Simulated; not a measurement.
# ZrH4SO3 at 3 levels of theory: results, times and hardware

ZrH4SO3 has 9 atoms, and is taken here as neutral and with spin multiplicity 1. A run at the CCSD(T)/def2-SVP level (111 basis functions) finished in 17 s, on 2 threads of an Arm Neoverse V2.

Neighbour distances include: Zr–S 2.78 Å, Zr–O 1.91 to 2.02 Å, S–O 1.67 Å, Zr–H 1.86 Å. Single points, computed with an electronic-structure code. Settings: core potential. Hardware for each run: 2 threads of an Arm Neoverse V2.
- MP2 (def2-TZVPP, 247 functions; 8 frozen orbitals): 5.4 s; energy −672.51346 hartree, correlation energy −1.25919 hartree
- CCSD(T) (def2-SVP, 111 functions; 8 frozen orbitals): 17 s; energy −671.81659 hartree, correlation energy −1.00730 hartree

No cost ratio is given, since the runs differ in settings.

Another geometry was used too. Neighbour distances include: Zr–S 2.77 Å, Zr–O 1.88 to 1.93 Å, S–O 1.63 Å, Zr–H 1.77 Å. Single point, run with an electronic-structure code. Settings: def2-SVP (111 functions); no search from other starts; core potential. r²SCAN-D4 took 2.4 s on 2 threads of an Arm Neoverse V2. Result: energy −673.03529 hartree, HOMO–LUMO gap 4.59 eV.

The CCSD(T)/def2-SVP run was launched with `dft run input.yaml --threads 2 --pin off --max-ram 5220MiB --events-out events.jsonl --progress --plain --runs-dir runs`.

Each time is the wall time of a single run on a host shared with other jobs, which makes it rough. The program was a development build of December 2026, and later builds may differ in speed. Unless noted, its times include a search for a lower state from other starts. Results belong to these settings; their convergence is not shown here.
